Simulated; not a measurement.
C2H9AlN: results and run times by method

C2H9AlN (SMILES [CH3][AlH][CH2][NH3+]) has 13 atoms, and is taken here with a charge of +1 and with spin multiplicity 1. A run at the r²SCAN-D4/def2-SVP level (105 basis functions) needed 2.4 s, on 2 threads of an Intel Xeon at 2.7 GHz.

Neighbour distances include: Al–C 1.96 to 2.09 Å, C–N 1.51 Å, Al–H 1.55 Å, N–H 1.03 Å. Single points, run with an electronic-structure code. Each one ran with 2 threads of an Intel Xeon at 2.7 GHz.

Method     Basis                     Energy (hartree)  Wall time  Notes
r²SCAN-D4  def2-SVP (105 functions)  −378.26757        2.4 s      no search from other starts
HF         STO-3G (33 functions)     −372.67126        0.25 s

No cost ratio is given, since the runs differ in settings.

The r²SCAN-D4/def2-SVP run was launched with:
    dft run input.yaml --threads 2 --pin off --max-ram 4350MiB --events-out events.jsonl --progress --plain --runs-dir runs

Each time is the wall time of a single run on a shared host, where other jobs can slow it. The times of the program are those of a development build of December 2026. Unless noted, its times include a search for a lower state from other starts. Results belong to these settings; their convergence is not shown here.
